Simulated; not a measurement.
# GaAlPH at 12 levels of theory: results, times and hardware

GaAlPH has 4 atoms, and is taken here as neutral and with spin multiplicity 3, which need not be its ground state. A run at the CCSDT(Q)/cc-pVDZ level (68 basis functions) took 9.5 min, on 1 thread of an Intel Xeon at 2.5 GHz.

Neighbour distances: Ga–Al 2.54 Å, Al–P 2.18 Å, P–H 1.43 Å. Single points, run with an electronic-structure code. Each one ran with 1 thread of an Intel Xeon at 2.5 GHz.

| Method | Basis | Energy (hartree) | Correlation energy (hartree) | Wall time | Notes |
| --- | --- | --- | --- | --- | --- |
| BLYP | cc-pVDZ (68 functions) | −2509.21493 | – | 25 s | unrestricted |
| PBE | cc-pVDZ (68 functions) | −2508.55821 | – | 19 s | unrestricted |
| r²SCAN | cc-pVDZ (68 functions) | −2509.07082 | – | 41 s | unrestricted |
| HF | cc-pVDZ (68 functions) | −2506.39768 | – | 74 s | unrestricted |
| B3LYP | cc-pVDZ (68 functions) | −2509.22442 | – | 28 s | unrestricted |
| PBE0 | cc-pVDZ (68 functions) | −2508.64213 | – | 29 s | unrestricted |
| ωB97M-V | cc-pVDZ (68 functions) | −2508.98860 | – | 69 s | unrestricted |
| B2PLYP | cc-pVDZ (68 functions) | −2508.46420 | – | 44 s | 24 frozen orbitals; unrestricted |
| MP2 | def2-SVP (73 functions) | −2506.17511 | −0.18461 | 84 s | 24 frozen orbitals; unrestricted; also forces |
| RPA@PBE | cc-pVDZ (68 functions) | −2506.75732 | −0.40481 | 25 s | 24 frozen orbitals; unrestricted |
| CCSDT(Q) | cc-pVDZ (68 functions) | −2506.65302 | −0.26297 | 9.5 min | 24 frozen orbitals; restricted open-shell |

No ratio to PBE/cc-pVDZ is drawn for the higher levels, because of different settings or searches for a lower state. ⟨S²⟩ of the unrestricted determinant reaches 2.56, against 2.00 for a pure spin state. The T1 diagnostic reaches 0.058, so coupled cluster is less dependable here than usual.

Another geometry was used too. Neighbour distances: Ga–Al 2.55 Å, Al–P 2.22 Å, P–H 1.38 Å. The geometry need not be a minimum. Single points, computed with an electronic-structure code. Settings: cc-pVDZ (68 functions). Each one ran with 1 thread of an Intel Xeon at 2.5 GHz.

| Method | Energy (hartree) | Correlation energy (hartree) | Wall time | Notes |
| --- | --- | --- | --- | --- |
| PBE | −2508.55641 | – | 21 s | unrestricted |
| BCCD(T) | −2506.64814 | −0.26021 | 39 s | 24 frozen orbitals; restricted open-shell; no search from other starts; also forces |

No cost ratio is given, since the runs differ in settings. The T1 diagnostic reaches 0.055, so coupled cluster is less dependable here than usual.

The CCSDT(Q)/cc-pVDZ run was launched with `dft run in.yaml --threads 1 --pin off --events-out ev --progress --plain --max-ram 2393MiB`.

Times are wall-clock times, each measured once on a host shared with other jobs, which makes it rough. The program was a development build of December 2026, and later builds may differ in speed. Unless noted, its times include a search for a lower state from other starts. Results belong to these settings; their convergence is not shown here.
